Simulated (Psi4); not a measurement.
# The cost of calculations on C5H8OS

C5H8OS (SMILES O=C1CCSCC1) has 15 atoms, and is taken here as neutral and with spin multiplicity 3, which need not be its ground state. A run at the MP2/6-31G* level (118 basis functions) needed 30 s in Psi4, on 1 thread of an Intel Xeon Platinum 8259CL (Cascade Lake).

Neighbour distances: C–S 1.80 Å, C–O 1.21 Å, C–C 1.51 to 1.53 Å, C–H 1.09 to 1.10 Å. Single points, run with Psi4 1.11. Settings: unrestricted.

| Method | Basis | Energy (hartree) | Correlation energy (hartree) | Dipole (D) | Wall time | Hardware | Notes |
| --- | --- | --- | --- | --- | --- | --- | --- |
| PBE | 6-31G* (118 functions) | −668.08713 | – | 16.25 | 2.8 min | 1 thread, Intel Xeon 6975P-C (Granite Rapids) | also forces |
| r²SCAN | 6-31G* (118 functions) | −668.42223 | – | 0.14 | 2.5 min | 1 thread, AMD EPYC 9B45 (Zen 5) |  |
| HF | 6-31G* (118 functions) | −666.26009 | – | 0.49 | 13 s | 1 thread, Intel Xeon Platinum 8259CL (Cascade Lake) |  |
| B3LYP | 6-31G* (125 functions) | −668.62278 | – | 0.13 | 2.6 min | 1 thread, AMD EPYC 7R43 (Zen 3) | Cartesian functions |
| HSE06 | 6-31G* (118 functions) | −668.19456 | – | 0.14 | 7.8 min | 1 thread, Intel Xeon Platinum 8259CL (Cascade Lake) | also forces |
| ωB97M-V | 6-31G* (118 functions) | −668.37783 | – | 2.27 | 27 min | 1 thread, AMD EPYC 7B13 (Zen 3) |  |
| DSD-PBEP86 | 6-31G* (118 functions) | −667.58436 | – | – | 3.8 min | 1 thread, Intel Xeon Platinum 8259CL (Cascade Lake) | 11 frozen orbitals; density fitting for correlation |
| MP2 | 6-31G* (118 functions) | −667.13967 | −0.87958 | – | 30 s | 1 thread, Intel Xeon Platinum 8259CL (Cascade Lake) | 11 frozen orbitals |

No ratio to PBE is drawn for the higher levels, since the runs differ in hardware and settings.

The MP2 run was launched with `python job.py`.

Each time is the wall time of a single run on a shared host, where other jobs can slow it. Results belong to these settings; their convergence is not shown here.
